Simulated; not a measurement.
# How long does HSE06 take for Ga64O97?

The system is a supercell of composition Ga64O97 with a charge of −2 per cell. A run at the HSE06 level (161 atoms, 1×1×1 k mesh) finished in 29 s, on one NVIDIA H100 GPU and 4 threads of an AMD EPYC 7R13 (Zen 3). Every run below took under a minute.

Cell: 161 atoms, edges of 12.456, 12.333 and 11.754 Å, angles of 90°, 103.7° and 90°, 10.90 Å³ per atom. Single points with forces, run with an electronic-structure code. Settings: no spin polarisation. Each run used one NVIDIA H100 GPU and 4 threads of an AMD EPYC 7R13 (Zen 3).

| Method | Basis | k mesh | Gap (eV) | Largest force (eV/Å) | Wall time |
| --- | --- | --- | --- | --- | --- |
| PBE | PAW (an earlier set), 420 eV | 1×1×1 shifted | 1.70 | 0.026 | 2.9 s |
| r²SCAN | PAW (an earlier set), 500 eV | 1×1×1 | 1.45 | 0.248 | 2.8 s |
| HSE06 | PAW (an earlier set), 420 eV | 1×1×1 | 2.52 | 0.316 | 29 s |

No ratio to PBE is drawn for r²SCAN or HSE06, since the runs differ in settings.

Each time is the wall time of a single run on a host shared with other jobs, which makes it rough. Other jobs may have used the GPU too. The times of the program are those of a development build of December 2026. Gaps lie between the cell's highest filled and lowest empty level on the k mesh. Results belong to these settings; their convergence is not shown here.
